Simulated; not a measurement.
# The cost of calculations on MoF2

MoF2 has 3 atoms, and is taken here as neutral and with spin multiplicity 3, which need not be its ground state. A run at the CCSDT(Q)/def2-SVP level (59 basis functions) finished in 50 s, on one NVIDIA H100 GPU and 2 threads of an AMD EPYC 7R13 (Zen 3). Every run below took under five minutes.

Neighbour distances: Mo–F 1.89 Å. Single points, run with an electronic-structure code. Settings: def2-SVP (59 functions); core potential.

| Method | Energy (hartree) | Correlation energy (hartree) | Wall time | Hardware | Notes |
| --- | --- | --- | --- | --- | --- |
| PBE | −267.56040 | – | 20 s | 1 thread, AMD EPYC 7R13 (Zen 3) | unrestricted |
| r²SCAN | −267.67390 | – | 44 s | 1 thread, AMD EPYC 7R13 (Zen 3) | unrestricted; also forces |
| HF | −266.28649 | – | 6.5 s | 1 thread, AMD EPYC 7R13 (Zen 3) | unrestricted |
| B3LYP | −267.74529 | – | 11 s | 1 thread, AMD EPYC 7R13 (Zen 3) | unrestricted |
| BHLYP | −267.53766 | – | 15 s | 1 thread, AMD EPYC 7R13 (Zen 3) | unrestricted |
| ωB97M-V | −267.57502 | – | 99 s | 1 thread, AMD EPYC 7R13 (Zen 3) | unrestricted; also forces |
| B2PLYP | −267.38564 | – | 24 s | 1 thread, AMD EPYC 7R13 (Zen 3) | 6 frozen orbitals; unrestricted |
| RPA@PBE | −266.97100 | −0.75783 | 18 s | 1 thread, AMD EPYC 7R13 (Zen 3) | 6 frozen orbitals; unrestricted |
| CCSD(T) | −266.77422 | −0.50580 | 55 s | 1 thread, AMD EPYC 7R13 (Zen 3) | 6 frozen orbitals; restricted open-shell; also forces |
| CCSDT(Q) | −266.77677 | −0.50834 | 50 s | 1 × NVIDIA H100 + 2 threads, AMD EPYC 7R13 (Zen 3) | 6 frozen orbitals; restricted open-shell |

No ratio to PBE is drawn for the higher levels, because of different hardware or settings or searches for a lower state. ⟨S²⟩ of the unrestricted determinant reaches 2.80, against 2.00 for a pure spin state. CCSDT(Q) lies 2.55 millihartree below CCSD(T).

The CCSDT(Q) run was launched with `dft run in.yaml --threads 2 --pin off --events-out ev --progress --plain --max-ram 15360MiB --backend cuda --devices 0, --max-vram 18GiB`.

Times are wall-clock times, each measured once on a shared host, where other jobs can slow it. Other jobs may have used the GPU too. The times of the program are those of a development build of December 2026. Unless noted, its times include a search for a lower state from other starts. The results hold for the settings shown, and need not be converged.
